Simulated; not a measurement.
The cost of calculations on C4H8Sn

C4H8Sn (SMILES C1=C[CH2][SnH2][CH2]1) has 13 atoms, and is taken here as neutral and with spin multiplicity 3, which need not be its ground state. A run at the PBE0/def2-SVPD level (176 basis functions) needed 5.1 s, on 2 threads of an Intel Xeon 6975P-C (Granite Rapids).

Neighbour distances: Sn–C 2.17 Å, C–C 1.34 to 1.50 Å, Sn–H 1.72 Å, C–H 1.10 Å. Single point, computed with an electronic-structure code. Settings: def2-SVPD (176 functions); unrestricted; core potential. PBE0 took 5.1 s on 2 threads of an Intel Xeon 6975P-C (Granite Rapids). Result: energy −371.03879 hartree.

Another geometry was used too. Neighbour distances: Sn–C 2.18 Å, C–C 1.32 to 1.49 Å, Sn–H 1.68 Å, C–H 1.08 to 1.09 Å. Single point, run with an electronic-structure code. Settings: def2-SVP (122 functions); unrestricted; no search from other starts; core potential. r²SCAN-D4 took 2.4 s on 2 threads of an Intel Xeon 6975P-C (Granite Rapids). Result: energy −371.19034 hartree.

The PBE0/def2-SVPD run was launched with:
    dft run input.yaml --threads 2 --pin off --max-ram 5220MiB --events-out events.jsonl --progress --plain --runs-dir runs

Each time is the wall time of a single run on a shared host, where other jobs can slow it. The program was a development build of December 2026, and later builds may differ in speed. Unless noted, its times include a search for a lower state from other starts. Results belong to these settings; their convergence is not shown here.
